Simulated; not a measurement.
# The cost of calculations on RhSe2

The system is a sheet of composition RhSe2. A run at the r²SCAN level (3 atoms, 12×12×1 k mesh) finished in 4.7 min, on 1 thread of an Intel Xeon at 2.5 GHz (Skylake/Cascade Lake). Every run below took under five minutes.

Cell: 3 atoms, edges of 3.583, 3.583 and 29.065 Å, angles of 90°, 90° and 120°. Single points with forces, stress, bands on a path, DOS, Bader charges and populations, run with an electronic-structure code. Settings: a 12×12×1 k mesh; no spin polarisation. Each run used 1 thread of an Intel Xeon at 2.5 GHz (Skylake/Cascade Lake).
- PBE (plane waves to 420 eV with PAW): 2.8 min; no gap, largest force 0.008 eV/Å
- r²SCAN (plane waves to 500 eV with PAW; also fields on a grid): 4.7 min; no gap, largest force 0.144 eV/Å

No ratio is drawn from the two times, since the runs differ in settings.

The r²SCAN run was launched with `dft run input.yaml --threads 1 --pin off --max-ram 2560MiB --backend cpu --events-out ev --progress --plain --runs-dir out`.

Each time is the wall time of a single run on a host shared with other jobs, which makes it rough. The times of the program are those of a development build of December 2026. Results belong to these settings; their convergence is not shown here.
